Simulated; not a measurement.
# How long does CCSD(T) take for In4P4H14?

In4P4H14 has 22 atoms, and is taken here as neutral and with spin multiplicity 1. A run at the CCSD(T)/def2-SVP level (246 basis functions) took 14 s, on one NVIDIA H100 GPU and 2 threads of an AMD EPYC 7R13 (Zen 3), building on an earlier run. Every run below took under a minute.

Neighbour distances: In–P 2.59 to 2.71 Å, In–H 1.73 to 1.74 Å, P–H 1.43 to 1.44 Å. Single points, computed with an electronic-structure code. Each run used one NVIDIA H100 GPU and 2 threads of an AMD EPYC 7R13 (Zen 3).

| Method | Basis | Energy (hartree) | Correlation energy (hartree) | HOMO–LUMO gap (eV) | Dipole (D) | Wall time | Notes |
| --- | --- | --- | --- | --- | --- | --- | --- |
| PBE-D4 | def2-SVP (246 functions) | −2133.34462 | – | 4.07 | – | 11 s | no search from other starts; core potential; started from an earlier run |
| r²SCAN-D4 | def2-TZVP (432 functions) | −2134.66825 | – | 4.44 | 3.87 | 13 s | no search from other starts; density fitting; core potential; started from an earlier run; also forces |
| HF | STO-3G (158 functions) | −24087.60932 | – | 14.17 | – | 8.5 s | no search from other starts |
| PBE0-D4 | def2-SVP (246 functions) | −2133.48882 | – | 5.84 | – | 11 s | no search from other starts; core potential; started from an earlier run |
| ωB97M-V | def2-mTZVPP (322 functions) | −2134.11564 | – | – | 3.72 | 15 s | core potential; also forces |
| PBE-QIDH | def2-TZVP (432 functions) | −2132.77525 | – | – | – | 11 s | 36 frozen orbitals; no search from other starts; density fitting; core potential; started from an earlier run |
| MP2 | def2-TZVP (432 functions) | −2129.83504 | −1.79247 | – | – | 7.5 s | 36 frozen orbitals; no search from other starts; core potential; started from an earlier run |
| RPA@PBE | def2-TZVP (432 functions) | −2130.73910 | −2.85634 | – | – | 12 s | 36 frozen orbitals; no search from other starts; core potential; started from an earlier run |
| CCSD(T) | def2-SVP (246 functions) | −2128.61058 | −1.05987 | – | – | 14 s | 36 frozen orbitals; no search from other starts; core potential; started from an earlier run |

No ratio to PBE-D4/def2-SVP is drawn for the higher levels, because of different settings or a start from an earlier run.

The CCSD(T)/def2-SVP run was launched with `dft run in.yaml --threads 2 --pin off --events-out ev --progress --plain --max-ram 32768MiB --backend cuda --devices 0, --max-vram 18GiB`.

Each time is the wall time of a single run on a shared host, where other jobs can slow it. Other jobs may have used the GPU too. The times of the program are those of a development build of December 2026. Unless noted, its times include a search for a lower state from other starts. Results belong to these settings; their convergence is not shown here.
